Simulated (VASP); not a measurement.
The cost of calculations on YNiH

The system is a crystal of composition YNiH. A run at the r²SCAN level (6 atoms, 8×8×7 k mesh) finished in 15 min in VASP, with 1 MPI rank on an Intel Xeon.

Cell: 6 atoms, space group Cmcm, edges of 3.659, 5.895 and 4.415 Å, angles of 90°, 90° and 71.9°, 15.09 Å³ per atom. Single point with forces and stress, computed with VASP 6.6.1. Settings: plane waves to 600 eV with PAW (H, Ni, Y_sv); an 8×8×7 k mesh; no spin polarisation. PBE took 4.5 min with 1 MPI rank on an AMD EPYC (Zen 5). Result: no gap, pressure −7.7 GPa, largest force 0.610 eV/Å.

The forces show that the atoms are well away from equilibrium.

Another cell: 6 atoms, space group Cmcm, edges of 3.684, 5.935 and 4.446 Å, angles of 90°, 90° and 71.9°, 15.40 Å³ per atom. Single point with forces and stress, computed with VASP 6.6.1. Settings: plane waves to 660 eV with PAW (H, Ni, Y_sv); an 8×8×7 k mesh; no spin polarisation. r²SCAN took 15 min with 1 MPI rank on an Intel Xeon. Result: no gap, pressure −10.4 GPa, largest force 0.747 eV/Å.

The forces show that the atoms are well away from equilibrium. The time of r²SCAN includes a first step with PBE, which took 4.9 min.

Each step of the r²SCAN run was launched with:
    mpirun -np 1 vasp_std > vasp.out

Times are wall-clock times, each measured once on a host shared with other jobs, which makes it rough. Results belong to these settings; their convergence is not shown here.
